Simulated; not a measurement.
# Timings for Sr8Ti7SbO24: PBEsol and HSE06

The system is a supercell of composition Sr8Ti7SbO24 with a charge of +1 per cell. A run at the HSE06 level (40 atoms, 1×1×1 shifted k mesh) took 12 s, on one NVIDIA GB300 GPU and 8 threads of an Arm Neoverse V2. Every run below took under a minute.

Cell: 40 atoms, edges of 7.783 Å, angles of 90°, 11.79 Å³ per atom. Single point with forces, populations and analysis of states, run with an electronic-structure code. Settings: plane waves to 420 eV with PAW; a 1×1×1 shifted k mesh; no spin polarisation; symmetry off. HSE06 took 12 s on one NVIDIA GB300 GPU and 8 threads of an Arm Neoverse V2. Result: gap 4.43 eV, largest force 0.330 eV/Å.

Starting cell: 40 atoms, edges of 7.783 Å, angles of 90°, 11.79 Å³ per atom. Its atoms' positions may differ from those above. Relaxation of the atoms, computed with an electronic-structure code. Further output: populations. Settings: plane waves to 420 eV with PAW; a 1×1×1 shifted k mesh; no spin polarisation; symmetry off. PBEsol took 5.4 s on one NVIDIA GB300 GPU and 8 threads of an Arm Neoverse V2. Result: gap 2.84 eV.

The HSE06 run was launched with `dft run in.yaml --threads 8 --pin off --max-ram 76000MiB --runs-dir r --events-out ev --progress --plain --backend cuda --devices 0,`.

Each time is the wall time of a single run on a host shared with other jobs, which makes it rough. Other jobs may have used the GPU too. The times of the program are those of a development build of December 2026. Gaps lie between the cell's highest filled and lowest empty level on the k mesh. The 1×1×1 mesh is coarse, and a denser one would cost more. The results hold for the settings shown, and need not be converged.
